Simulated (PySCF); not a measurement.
# What PBE0 and B3LYP cost for C7H7FS

C7H7FS (SMILES C=C(C)c1ccc(F)s1) has 16 atoms, and is taken here as neutral and with spin multiplicity 1. An NMR calculation at the B3LYP/pcSseg-1 level (195 basis functions) took 29 s in PySCF, on 1 thread of an Intel Xeon 6975P-C (Granite Rapids). Every run below took under a minute.

Neighbour distances: C–S 1.73 to 1.75 Å, C–F 1.33 Å, C–C 1.33 to 1.50 Å, C–H 1.07 to 1.09 Å. NMR calculations with field gradients, computed with PySCF 2.14.0 (with in-house routines). Settings: pcSseg-1 (195 functions); density fitting. Each run used 1 thread of an Intel Xeon 6975P-C (Granite Rapids).

| Method | Mean C shielding (ppm) | Mean H shielding (ppm) | HOMO–LUMO gap (eV) | Wall time | Notes |
| --- | --- | --- | --- | --- | --- |
| B3LYP | 60.8 | 27.60 | 4.68 | 29 s | also a triplet excitation |
| PBE0 | 66.7 | 27.41 | 5.06 | 25 s |  |

No cost ratio is given, since the runs differ in settings.

Each time is the wall time of a single run on a host shared with other jobs, which makes it rough. The results hold for the settings shown, and need not be converged.
